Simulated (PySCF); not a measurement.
# How long does PBE0 take for C6H10NP?

C6H10NP (SMILES CCn1cpc(C)c1) has 18 atoms, and is taken here as neutral and with spin multiplicity 1. An NMR calculation at the PBE0/pcSseg-1 level (193 basis functions) needed 26 s in PySCF, on 1 thread of an Arm Neoverse V2. Every run below took under a minute.

Neighbour distances: C–P 1.72 to 1.77 Å, C–N 1.35 to 1.44 Å, C–C 1.36 to 1.53 Å, C–H 1.08 to 1.09 Å. NMR calculations with field gradients, computed with PySCF 2.14.0 (with in-house routines). Settings: pcSseg-1 (193 functions); density fitting. Hardware for each run: 1 thread of an Arm Neoverse V2.

| Method | Mean C shielding (ppm) | Mean H shielding (ppm) | HOMO–LUMO gap (eV) | Wall time | Notes |
| --- | --- | --- | --- | --- | --- |
| KT3 | 102.1 | 28.29 | 4.33 | 44 s | also a triplet excitation |
| LC-ωPBE | 99.6 | 28.33 | 10.63 | 44 s |  |
| PBE0 | 98.1 | 28.22 | 6.11 | 26 s |  |

No ratio to KT3 is drawn for LC-ωPBE or PBE0, since the runs differ in settings.

Each time is the wall time of a single run on a shared host, where other jobs can slow it. Results belong to these settings; their convergence is not shown here.
